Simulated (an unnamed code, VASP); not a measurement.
# The cost of calculations on BAs

The system is a periodic cell of composition BAs. A run at the B3LYP level (32 atoms, 1×1×1 shifted k mesh) took 5.8 min in VASP, with 1 MPI rank on an Intel Xeon.

Cell: 32 atoms, space group F-43m, edges of 8.330 Å, angles of 109.5°, 13.90 Å³ per atom. Single points, computed with VASP 6.6.1. Settings: no spin polarisation.

| Method | Basis | k mesh | Gap (eV) | Pressure (GPa) | Wall time | Hardware | Notes |
| --- | --- | --- | --- | --- | --- | --- | --- |
| PBE | PAW (As, B), 560 eV | 1×1×1 shifted | 3.51 | 0.9 | 95 s | 1 MPI rank, Intel Xeon | symmetry off |
| r²SCAN | PAW (As, B), 620 eV | 1×1×1 shifted | 3.83 | −1.9 | 5.9 min | 1 MPI rank, Intel Xeon | symmetry off |
| B3LYP | PAW (As, B), 420 eV | 1×1×1 shifted | 5.13 | 1.0 | 5.8 min | 1 MPI rank, Intel Xeon | PRECFOCK = Fast; symmetry off; also fields on a grid |
| HSE06 | PAW (As, B), 420 eV | 1×1×1 shifted | 4.48 | −3.9 | 3.8 min | 1 MPI rank, Intel Xeon | PRECFOCK = Fast; symmetry off |
| PBE0 | PAW (As, B), 420 eV | 1×1×1 shifted | 5.30 | −3.9 | 4.4 min | 1 MPI rank, Intel Xeon | PRECFOCK = Fast; symmetry off; also fields on a grid |
| PBE0 | PAW (As, B), 420 eV | 1×1×1 | 3.06 | −2.5 | 62 s | 1 × NVIDIA H100 + 1 MPI rank, AMD EPYC 7R13 (Zen 3) | PRECFOCK = Fast |

No ratio to PBE is drawn for the higher levels, since the runs differ in hardware or settings. The times of r²SCAN, B3LYP, HSE06, PBE0 (CPU) and PBE0 (GPU) include a first step with PBE, which took 1.8 min, 61 s, 49 s, 67 s and 24 s. A busy host probably lengthened the run of PBE0 (GPU).

The cell is the same as above. Single points with forces, computed with the unnamed code. Settings: no spin polarisation.

| Method | Basis | k mesh | Gap (eV) | Pressure (GPa) | Hardware | Notes |
| --- | --- | --- | --- | --- | --- | --- |
| PBE | PAW (an earlier set), 420 eV | 2×2×2 shifted | 2.34 | – | 8 threads, Intel Xeon 6975P-C (Granite Rapids) |  |
| r²SCAN | PAW (an earlier set), 500 eV | 1×1×1 shifted | 3.83 | – | 8 threads, Intel Xeon 6975P-C (Granite Rapids) |  |
| r²SCAN | PAW (an earlier set), 500 eV | 1×1×1 shifted | 3.83 | −2.2 | 1 × NVIDIA H100 + 2 threads, AMD EPYC 7R13 (Zen 3) | also stress |

No ratio to PBE is drawn for r²SCAN (CPU) or r²SCAN (GPU), since the runs differ in hardware or settings.

Each step of the B3LYP run was launched with `mpirun -np 1 vasp_std > vasp.out`.

Each time is the wall time of a single run on a shared host, where other jobs can slow it. Other jobs may have used the GPU too. Gaps are read on the k mesh, which can miss the band edges. The 1×1×1 mesh is coarse, and a denser one would cost more. Results belong to these settings; their convergence is not shown here.
